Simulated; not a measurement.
NbAs at 2 levels of theory: results, times and hardware

The system is a crystal of composition NbAs. A relaxation of cell and atoms at the r²SCAN level (2 atoms, 6×6×6 k mesh) needed 11 s, on 1 thread of an Arm Neoverse V2.

Starting cell: 2 atoms, space group Fm-3m, edges of 3.675 Å, angles of 60°, 17.55 Å³ per atom. Relaxations of cell and atoms, computed with an electronic-structure code. Settings: a 6×6×6 k mesh; no spin polarisation.

Method  Basis        Relaxed volume (Å³/atom)  Gap (eV)  Wall time  Hardware
PBE     PAW, 420 eV  18.44                     none      2.2 s      1 thread, Intel Xeon 6975P-C (Granite Rapids)
r²SCAN  PAW, 500 eV  18.27                     none      11 s       1 thread, Arm Neoverse V2

No cost ratio is given, since the runs differ in hardware and settings.

The r²SCAN run was launched with:
    dft run input.yaml --threads 1 --pin off --max-ram 3072MiB --backend cpu --events-out ev --progress --plain --runs-dir out

Each time is the wall time of a single run on a host shared with other jobs, which makes it rough. The program was a development build of December 2026, and later builds may differ in speed. Results belong to these settings; their convergence is not shown here.
